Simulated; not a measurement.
# How long does HSE06 take for NaCd31Te32?

The system is a supercell of composition NaCd31Te32 with a charge of −1 per cell. A run at the HSE06 level (64 atoms, 1×1×1 shifted k mesh) finished in 74 s, on one NVIDIA GB200 GPU and 8 threads of an Arm Neoverse V2. Every run below took under five minutes.

Cell: 64 atoms, edges of 12.979 Å, angles of 90°, 34.16 Å³ per atom. Single points with forces, populations and analysis of states, computed with an electronic-structure code. Settings: a 1×1×1 shifted k mesh; no spin polarisation; symmetry off. Each run used one NVIDIA GB200 GPU and 8 threads of an Arm Neoverse V2.

| Method | Basis | Gap (eV) | Largest force (eV/Å) | Wall time |
| --- | --- | --- | --- | --- |
| r²SCAN | PAW, 500 eV | 2.20 | 0.103 | 6.9 s |
| HSE06 | PAW, 420 eV | 2.60 | 0.080 | 74 s |

No cost ratio is given, since the runs differ in settings.

Starting cell: 64 atoms, edges of 12.979 Å, angles of 90°, 34.16 Å³ per atom. Its atoms' positions may differ from those above. Relaxation of the atoms, run with an electronic-structure code. Further output: populations and analysis of states. Settings: plane waves to 420 eV with PAW; a 1×1×1 shifted k mesh; no spin polarisation; symmetry off. HSE06 took 1.7 min on one NVIDIA GB200 GPU and 8 threads of an Arm Neoverse V2. Result: gap 2.60 eV.

The HSE06 (single point) run was launched with `dft run in.yaml --threads 8 --pin off --max-ram 118750MiB --runs-dir r --events-out ev --progress --plain --backend cuda --devices 0, --max-vram 170GiB`.

Times are wall-clock times, each measured once on a host shared with other jobs, which makes it rough. Other jobs may have used the GPU too. The program was a development build of December 2026, and later builds may differ in speed. Gaps lie between the cell's highest filled and lowest empty level on the k mesh. Results belong to these settings; their convergence is not shown here.
